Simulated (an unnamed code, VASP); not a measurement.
# NaLiTi3O7: results and run times by method

The system is a periodic cell of composition NaLiTi3O7. A run at the r²SCAN level (24 atoms, 4×4×4 k mesh) finished in 70 s in the unnamed code, on 1 thread of an AMD EPYC 9R45 (Zen 5). Every run below took under ten minutes.

Cell: 24 atoms, space group Fmmm, edges of 10.067, 8.806 and 6.360 Å, angles of 81.5°, 59.9° and 38.7°, 11.34 Å³ per atom. Single points with forces, stress, populations and field gradients, computed with the unnamed code. Settings: a 4×4×4 k mesh; no spin polarisation. Hardware for each run: 1 thread of an AMD EPYC 9R45 (Zen 5).

| Method | Basis | Gap (eV) | Pressure (GPa) | Largest force (eV/Å) | Wall time | Notes |
| --- | --- | --- | --- | --- | --- | --- |
| PBE | PAW, 420 eV | 2.65 | −1.4 | 0.179 | 25 s |  |
| r²SCAN | PAW, 500 eV | 3.02 | −5.5 | 0.446 | 70 s | also fields on a grid |

No cost ratio is given, since the runs differ in settings.

The cell is the same as above. Single point with forces, stress and field gradients, run with VASP 6.6.1. Settings: plane waves to 520 eV with PAW (Li_sv, Na_pv, O, Ti_sv); a 4×4×4 k mesh; no spin polarisation. r²SCAN result: gap 3.04 eV, largest force 0.317 eV/Å.

The r²SCAN (unnamed code) run was launched with `dft run input.yaml --threads 1 --pin off --max-ram 2560MiB --backend cpu --events-out ev --progress --plain --runs-dir out`.

Each time is the wall time of a single run on a shared host, where other jobs can slow it. The times of the unnamed code are those of a development build of December 2026. Gaps are read on the k mesh, which can miss the band edges. The results hold for the settings shown, and need not be converged.
